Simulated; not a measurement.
# Timings for C4H6O3: HF and r²SCAN

C4H6O3 (SMILES O=COC1CCO1) has 13 atoms, and is taken here as neutral and with spin multiplicity 1. A run at the r²SCAN-D4/def2-SVP level (128 basis functions) needed 1.8 s, on 4 threads of an Arm Neoverse V1.

Neighbour distances: C–O 1.19 to 1.44 Å, C–C 1.53 Å, C–H 1.09 to 1.10 Å. Single points, run with an electronic-structure code. Each one ran with 4 threads of an Arm Neoverse V1.

| Method | Basis | Energy (hartree) | Wall time | Notes |
| --- | --- | --- | --- | --- |
| r²SCAN-D4 | def2-SVP (128 functions) | −381.18242 | 1.8 s | no search from other starts |
| HF | STO-3G (41 functions) | −374.61376 | 0.20 s |  |

No ratio is drawn from the two times, since the runs differ in settings.

The r²SCAN-D4/def2-SVP run was launched with `dft run input.yaml --threads 4 --pin off --max-ram 8700MiB --events-out events.jsonl --progress --plain --runs-dir runs`.

Times are wall-clock times, each measured once on a host shared with other jobs, which makes it rough. The times of the program are those of a development build of December 2026. Unless noted, its times include a search for a lower state from other starts. Results belong to these settings; their convergence is not shown here.
